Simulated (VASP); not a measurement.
# Timings for Be2ZnSe3: PBE and r²SCAN

The system is a crystal of composition Be2ZnSe3. A run at the r²SCAN level (6 atoms, 6×6×12 k mesh) took 9.4 min in VASP, with 1 MPI rank on an Intel Xeon. Every run below took under ten minutes.

Cell: 6 atoms, space group P6mm, edges of 7.173, 7.173 and 2.961 Å, angles of 90°, 90° and 120°, 21.99 Å³ per atom. Single points with forces and stress, computed with VASP 6.6.1. Settings: a 6×6×12 k mesh; no spin polarisation.

| Method | Basis | Gap (eV) | Pressure (GPa) | Largest force (eV/Å) | Wall time | Hardware | Notes |
| --- | --- | --- | --- | --- | --- | --- | --- |
| PBE | PAW (Be, Se, Zn), 520 eV | none | 0.1 | 0.009 | 4.0 min | 1 MPI rank, Intel Xeon Platinum 8259CL (Cascade Lake) | also fields on a grid |
| r²SCAN | PAW (Be, Se, Zn), 660 eV | none | −0.5 | 0.144 | 9.4 min | 1 MPI rank, Intel Xeon |  |

No ratio is drawn from the two times, since the runs differ in hardware and settings. The time of r²SCAN includes a first step with PBE, which took 2.4 min.

Each step of the r²SCAN run was launched with `mpirun -np 1 vasp_std > vasp.out`.

Each time is the wall time of a single run on a host shared with other jobs, which makes it rough. The results hold for the settings shown, and need not be converged.
